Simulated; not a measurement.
# Timings for Pt2Sn: PBE, CCSD(T) and more

Pt2Sn has 3 atoms, and is taken here with a charge of +1 and with spin multiplicity 4, which need not be its ground state. A run at the CCSD(T)/def2-TZVP level (130 basis functions) finished in 4.4 min, on 4 threads of an Arm Neoverse V2, building on an earlier run. Every run below took under five minutes.

Neighbour distances: Pt–Pt 2.40 Å, Pt–Sn 2.62 Å. Single points, computed with an electronic-structure code. Settings: def2-TZVP (130 functions); unrestricted; no search from other starts; core potential; started from an earlier run. Each run used 4 threads of an Arm Neoverse V2.

| Method | Energy (hartree) | Correlation energy (hartree) | Wall time | Notes |
| --- | --- | --- | --- | --- |
| LDA | −452.08825 | – | 1.7 s |  |
| PBE-D4 | −452.85766 | – | 3.4 s |  |
| B97M-V | −452.70561 | – | 19 s |  |
| r²SCAN-D4 | −452.93947 | – | 7.5 s |  |
| HSE06-D4 | −452.73043 | – | 11 s |  |
| PBE0-D4 | −452.73099 | – | 11 s |  |
| r²SCANh-D4 | −452.86774 | – | 21 s |  |
| B2PLYP | −452.14366 | – | 20 s | 4 frozen orbitals |
| RPA@PBE | −451.41033 | −1.54812 | 6.0 s | 4 frozen orbitals |
| CCSD(T) | −451.06718 | −1.08616 | 4.4 min | 4 frozen orbitals |

No ratio to PBE-D4 is drawn for the higher levels, because of different settings or a start from an earlier run. The T1 diagnostic reaches 0.080, so coupled cluster is less dependable here than usual.

The CCSD(T) run was launched with `dft run in.yaml --threads 4 --pin off --events-out ev --progress --plain --max-ram 3916MiB`.

Times are wall-clock times, each measured once on a host shared with other jobs, which makes it rough. The program was a development build of December 2026, and later builds may differ in speed. Results belong to these settings; their convergence is not shown here.
